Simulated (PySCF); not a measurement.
# C5H13As at 3 levels of theory: results, times and hardware

C5H13As (SMILES CCC[As](C)C) has 19 atoms, and is taken here as neutral and with spin multiplicity 1. An NMR calculation at the PBE0/pcSseg-1 level (191 basis functions) finished in 33 s in PySCF, on 1 thread of an Arm Neoverse V2. Every run below took under a minute.

Neighbour distances: C–As 1.97 to 1.99 Å, C–C 1.52 Å, C–H 1.09 Å. NMR calculations, computed with PySCF 2.14.0 (with in-house routines). Settings: density fitting. Hardware for each run: 1 thread of an Arm Neoverse V2.
- BP86 (pcSseg-1, 191 functions): 32 s; mean C shielding 158.5 ppm, mean H shielding 30.49 ppm, HOMO–LUMO gap 5.57 eV
- HCTH407 (STO-3G, 56 functions; continuum solvent, benzene; also field gradients): 6.7 s; mean C shielding 212.8 ppm, mean H shielding 32.25 ppm, HOMO–LUMO gap 8.08 eV
- PBE0 (pcSseg-1, 191 functions; also field gradients and fields on a grid): 33 s; mean C shielding 164.9 ppm, mean H shielding 30.56 ppm, HOMO–LUMO gap 7.44 eV

No ratio to BP86/pcSseg-1 is drawn for PBE0/pcSseg-1, since the runs differ in settings.

Times are wall-clock times, each measured once on a shared host, where other jobs can slow it. Results belong to these settings; their convergence is not shown here.
